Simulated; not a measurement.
# The cost of calculations on Pb2O2

Pb2O2 has 4 atoms, and is taken here as neutral and with spin multiplicity 3, which need not be its ground state. A run at the CCSD(T)/def2-TZVPP level (162 basis functions) took 6.1 min, on 4 threads of an Arm Neoverse V1, building on an earlier run. Every run below took under ten minutes.

Neighbour distances: Pb–Pb 3.64 Å, Pb–O 2.17 Å. Single points, run with an electronic-structure code. Settings: unrestricted; no search from other starts; core potential; started from an earlier run. Each run used 4 threads of an Arm Neoverse V1.

| Method | Basis | Energy (hartree) | Correlation energy (hartree) | Wall time | Notes |
| --- | --- | --- | --- | --- | --- |
| PBE-D4 | def2-TZVP (162 functions) | −536.18489 | – | 2.8 s |  |
| r²SCAN-D4 | def2-TZVP (162 functions) | −536.37237 | – | 7.0 s |  |
| HF | def2-TZVP (162 functions) | −533.42689 | – | 7.5 s |  |
| LC-ωPBE | def2-TZVP (162 functions) | −536.18105 | – | 11 s |  |
| PBE0-D4 | def2-TZVP (162 functions) | −536.08825 | – | 4.9 s |  |
| MP2 | def2-TZVP (162 functions) | −534.65318 | −1.22628 | 6.5 s | 10 frozen orbitals |
| CCSD(T) | def2-TZVPP (162 functions) | −534.65186 | −1.22497 | 6.1 min | 10 frozen orbitals |

No ratio to PBE-D4/def2-TZVP is drawn for the higher levels, because of different settings or a start from an earlier run. The T1 diagnostic reaches 0.064, so coupled cluster is less dependable here than usual.

The CCSD(T)/def2-TZVPP run was launched with `dft run in.yaml --threads 4 --pin off --events-out ev --progress --plain --max-ram 4787MiB`.

Each time is the wall time of a single run on a host shared with other jobs, which makes it rough. The program was a development build of December 2026, and later builds may differ in speed. Results belong to these settings; their convergence is not shown here.
